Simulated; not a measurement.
# How long does CCSD(T) take for CH9BSi2?

CH9BSi2 has 13 atoms, and is taken here with a charge of +1 and with spin multiplicity 2. A run at the CCSD(T)/def2-TZVPP level (272 basis functions) finished in 15 s, on one NVIDIA H100 GPU and 2 threads of an AMD EPYC 7R13 (Zen 3). Every run below took under a minute.

Neighbour distances: B–Si 2.02 Å, B–C 1.55 Å, Si–H 1.49 to 1.50 Å, C–H 1.09 to 1.11 Å. Single points, computed with an electronic-structure code. Settings: unrestricted. Each one ran with one NVIDIA H100 GPU and 2 threads of an AMD EPYC 7R13 (Zen 3).

| Method | Basis | Energy (hartree) | Correlation energy (hartree) | Wall time | Notes |
| --- | --- | --- | --- | --- | --- |
| PBE-D4 | def2-TZVPP (272 functions) | −646.61345 | – | 7.5 s |  |
| r²SCAN-D4 | def2-TZVPP (272 functions) | −646.92078 | – | 6.0 s |  |
| B3LYP-D4 | def2-TZVPP (272 functions) | −647.08774 | – | 4.1 s |  |
| PBE0-D4 | def2-TZVPP (272 functions) | −646.68510 | – | 4.5 s |  |
| ωB97M-V | def2-TZVPP (272 functions) | −646.90344 | – | 7.0 s |  |
| B2PLYP | def2-TZVPP (272 functions) | −646.69380 | – | 4.4 s | 12 frozen orbitals |
| MP2 | def2-QZVPP (524 functions) | −645.90579 | −0.53813 | 8.5 s | 12 frozen orbitals |
| CCSD(T) | def2-TZVPP (272 functions) | −645.94635 | −0.60017 | 15 s | 12 frozen orbitals |

No ratio to PBE-D4/def2-TZVPP is drawn for the higher levels, because of different settings or searches for a lower state.

The CCSD(T)/def2-TZVPP run was launched with `dft run in.yaml --threads 2 --pin off --events-out ev --progress --plain --max-ram 22528MiB --backend cuda --devices 0, --max-vram 18GiB`.

Each time is the wall time of a single run on a shared host, where other jobs can slow it. Other jobs may have used the GPU too. The times of the program are those of a development build of December 2026. Unless noted, its times include a search for a lower state from other starts. The results hold for the settings shown, and need not be converged.
